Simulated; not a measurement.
# Sc2BSb3 at 2 levels of theory: results, times and hardware

The system is a crystal of composition Sc2BSb3. A run at the r²SCAN level (6 atoms, 10×8×4 k mesh) took 45 s, on 1 thread of an AMD EPYC 9R45 (Zen 5). Every run below took under five minutes.

Cell: 6 atoms, space group Pmm2, edges of 3.355, 3.860 and 10.607 Å, angles of 90°, 22.89 Å³ per atom. Single points with forces and stress, run with an electronic-structure code. Settings: a 10×8×4 k mesh; no spin polarisation. Each run used 1 thread of an AMD EPYC 9R45 (Zen 5).
- PBE (plane waves to 420 eV with PAW; also bands on a path, DOS, Bader charges, populations and fields on a grid): 1.8 min; no gap, pressure 0.0 GPa, largest force 0.005 eV/Å
- r²SCAN (plane waves to 500 eV with PAW): 45 s; no gap, pressure −0.6 GPa, largest force 0.190 eV/Å

No ratio is drawn from the two times, since the runs differ in settings.

The r²SCAN run was launched with `dft run input.yaml --threads 1 --pin off --max-ram 2560MiB --backend cpu --events-out ev --progress --plain --runs-dir out`.

Each time is the wall time of a single run on a host shared with other jobs, which makes it rough. The program was a development build of December 2026, and later builds may differ in speed. The results hold for the settings shown, and need not be converged.
